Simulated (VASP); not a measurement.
# What PBE and r²SCAN cost for RbBiF4

The system is a periodic cell of composition RbBiF4. A run at the r²SCAN level (24 atoms, 4×4×4 k mesh) needed 3.1 min in VASP, on one NVIDIA H100 GPU and 4 MPI ranks on an AMD EPYC 7R13 (Zen 3).

Cell: 24 atoms, space group Fd-3m, edges of 8.536 Å, angles of 60°, 18.33 Å³ per atom. Single points with forces, stress and field gradients, computed with VASP 6.6.1. Settings: a 4×4×4 k mesh; no spin polarisation.

| Method | Basis | Gap (eV) | Pressure (GPa) | Largest force (eV/Å) | Wall time | Hardware |
| --- | --- | --- | --- | --- | --- | --- |
| PBE | PAW (Bi_d, F, Rb_sv), 520 eV | 2.94 | 0.3 | 0.033 | 27 min | 1 MPI rank, AMD EPYC 7R13 (Zen 3) |
| r²SCAN | PAW (Bi_d, F, Rb_sv), 580 eV | 3.53 | −2.3 | 0.066 | 3.1 min | 1 × NVIDIA H100 + 4 MPI ranks, AMD EPYC 7R13 (Zen 3) |

No cost ratio is given, since the runs differ in hardware and settings. The time of r²SCAN includes a first step with PBE, which took 88 s.

Each step of the r²SCAN run was launched with `mpirun -np 4 vasp_std > vasp.out`.

Times are wall-clock times, each measured once on a shared host, where other jobs can slow it. Other jobs may have used the GPU too. Gaps are read on the k mesh, which can miss the band edges. The results hold for the settings shown, and need not be converged.
